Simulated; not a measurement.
How long does r²SCAN take for C2H11B2N2P?

C2H11B2N2P (SMILES CN(C)BB(N)P) has 18 atoms, and is taken here as neutral and with spin multiplicity 1. A run at the r²SCAN-D4/def2-SVP level (157 basis functions) finished in 2.8 s, on 2 threads of an Intel Xeon at 2.7 GHz.

Neighbour distances include: B–P 1.95 Å, C–N 1.45 Å, B–N 1.39 Å, B–B 1.67 Å. Single points, run with an electronic-structure code. Hardware for each run: 2 threads of an Intel Xeon at 2.7 GHz.

Method     Basis                     Energy (hartree)  Wall time  Notes
r²SCAN-D4  def2-SVP (157 functions)  −582.99108        2.8 s      no search from other starts
HF         STO-3G (50 functions)     −574.44539        0.53 s

No ratio is drawn from the two times, since the runs differ in settings.

The r²SCAN-D4/def2-SVP run was launched with:
    dft run input.yaml --threads 2 --pin off --max-ram 5220MiB --events-out events.jsonl --progress --plain --runs-dir runs

Times are wall-clock times, each measured once on a host shared with other jobs, which makes it rough. The program was a development build of December 2026, and later builds may differ in speed. Unless noted, its times include a search for a lower state from other starts. The results hold for the settings shown, and need not be converged.
